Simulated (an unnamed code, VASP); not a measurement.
What r²SCAN cost for Pb6

The system is a supercell of composition Pb6. A relaxation of the atoms and part of the cell at the r²SCAN level (6 atoms, 15×15×5 k mesh) took 96 s in the unnamed code, on 4 threads of an Arm Neoverse V1.

Starting cell: 6 atoms, edges of 3.533, 3.533 and 17.308 Å, angles of 90°, 90° and 120°, 31.18 Å³ per atom. Relaxation of the atoms and part of the cell, run with the unnamed code. Further output: fields on a grid. Settings: plane waves to 500 eV with PAW (an earlier set); a 15×15×5 k mesh; no spin polarisation. r²SCAN took 96 s on 4 threads of an Arm Neoverse V1. Result: relaxed volume 31.12 Å³/atom, no gap.

Another structure of this composition: 6 atoms, edges of 3.565, 3.565 and 17.407 Å, angles of 90°, 90° and 120°, 31.93 Å³ per atom. Single point with forces and stress, run with VASP 6.6.1. Settings: plane waves to 400 eV with PAW (Pb_d); a 15×15×5 k mesh; no spin polarisation; PBE. Result: no gap, pressure −0.1 GPa.

The r²SCAN run was launched with:
    dft run input.yaml --threads 4 --pin off --max-ram 10240MiB --backend cpu --events-out ev --progress --plain --runs-dir out

Each time is the wall time of a single run on a host shared with other jobs, which makes it rough. The times of the unnamed code are those of a development build of December 2026. The results hold for the settings shown, and need not be converged.
